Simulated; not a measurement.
Timings for C4H9NO: HF and B3LYP

C4H9NO (SMILES CC(=O)N(C)C) has 15 atoms, and is taken here as neutral and with spin multiplicity 3, which need not be its ground state. A run at the B3LYP/6-31G* level (108 basis functions) finished in 23 s, on 1 thread of an AMD EPYC 9R45 (Zen 5). Every run below took under a minute.

Neighbour distances: C–O 1.22 Å, C–N 1.36 to 1.44 Å, C–C 1.51 Å, C–H 1.09 to 1.10 Å. Single points, computed with an electronic-structure code. Settings: unrestricted. Hardware for each run: 1 thread of an AMD EPYC 9R45 (Zen 5).

Method  Basis                   Energy (hartree)  Wall time
HF      3-21G (72 functions)    −284.28200        3.3 s
B3LYP   6-31G* (108 functions)  −287.63770        23 s

No ratio is drawn from the two times, since the runs differ in settings.

The B3LYP/6-31G* run was launched with:
    dft run in.yaml --threads 1 --pin off --max-ram 3480MiB --events-out events.jsonl --progress --plain --runs-dir runs

Each time is the wall time of a single run on a shared host, where other jobs can slow it. The times of the program are those of a development build of December 2026. Unless noted, its times include a search for a lower state from other starts. Results belong to these settings; their convergence is not shown here.
